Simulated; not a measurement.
# K2GeSe3 at 2 levels of theory: results, times and hardware

The system is a periodic cell of composition K2GeSe3. A relaxation of cell and atoms at the r²SCAN+rVV10 level (12 atoms, 4×4×4 k mesh) needed 46 s, on one NVIDIA H100 GPU and 2 threads of an AMD EPYC 7R13 (Zen 3).

Starting cell: 12 atoms, space group P-1, edges of 6.768, 7.377 and 8.593 Å, angles of 75.1°, 73.1° and 66.9°, 31.05 Å³ per atom. Relaxation of cell and atoms, run with an electronic-structure code. Further output: fields on a grid. Settings: plane waves to 500 eV with PAW; a 4×4×4 k mesh; no spin polarisation. r²SCAN+rVV10 took 46 s on one NVIDIA H100 GPU and 2 threads of an AMD EPYC 7R13 (Zen 3). Result: relaxed volume 30.71 Å³/atom, gap 2.05 eV.

Starting cell: 12 atoms, space group P-1, edges of 6.879, 7.432 and 8.644 Å, angles of 75.3°, 73.2° and 66.8°, 32.01 Å³ per atom. Relaxation of cell and atoms, run with an electronic-structure code. Settings: plane waves to 420 eV with PAW; a 4×4×4 k mesh; no spin polarisation. PBEsol took 22 s on one NVIDIA H100 GPU and 2 threads of an AMD EPYC 7R13 (Zen 3). Result: relaxed volume 31.05 Å³/atom, gap 1.72 eV.

Each time is the wall time of a single run on a shared host, where other jobs can slow it. Other jobs may have used the GPU too. The program was a development build of December 2026, and later builds may differ in speed. Gaps are read on the k mesh, which can miss the band edges. Results belong to these settings; their convergence is not shown here.
